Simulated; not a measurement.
# The cost of calculations on CH4GeSi

CH4GeSi has 7 atoms, and is taken here as neutral and with spin multiplicity 1. A run at the CCSD(T)/def2-TZVPP level (177 basis functions) needed 53 s, on 2 threads of an Arm Neoverse V2. Every run below took under a minute.

Neighbour distances: Ge–C 1.75 Å, Si–C 1.67 Å, Ge–H 1.53 Å, Si–H 1.48 Å. Single points, run with an electronic-structure code. Settings: def2-TZVPP (177 functions). Each one ran with 2 threads of an Arm Neoverse V2.
- PBE-D4: 2.1 s; energy −2406.38902 hartree
- r²SCAN-D4: 4.6 s; energy −2406.84321 hartree
- B3LYP-D4: 3.8 s; energy −2406.98453 hartree
- PBE0-D4: 4.4 s; energy −2406.46852 hartree, HOMO–LUMO gap 4.92 eV
- ωB97M-V: 10 s; energy −2406.73634 hartree
- CCSD(T) (15 frozen orbitals): 53 s; energy −2404.97041 hartree, correlation energy −0.58752 hartree

With matching settings and hardware, r²SCAN-D4 took about 2.1 times as long as PBE-D4, ωB97M-V about 4.7 times and CCSD(T) about 25 times.

The CCSD(T) run was launched with `dft run in.yaml --threads 2 --pin off --events-out ev --progress --plain --max-ram 4352MiB`.

Times are wall-clock times, each measured once on a host shared with other jobs, which makes it rough. The program was a development build of December 2026, and later builds may differ in speed. Unless noted, its times include a search for a lower state from other starts. Results belong to these settings; their convergence is not shown here.
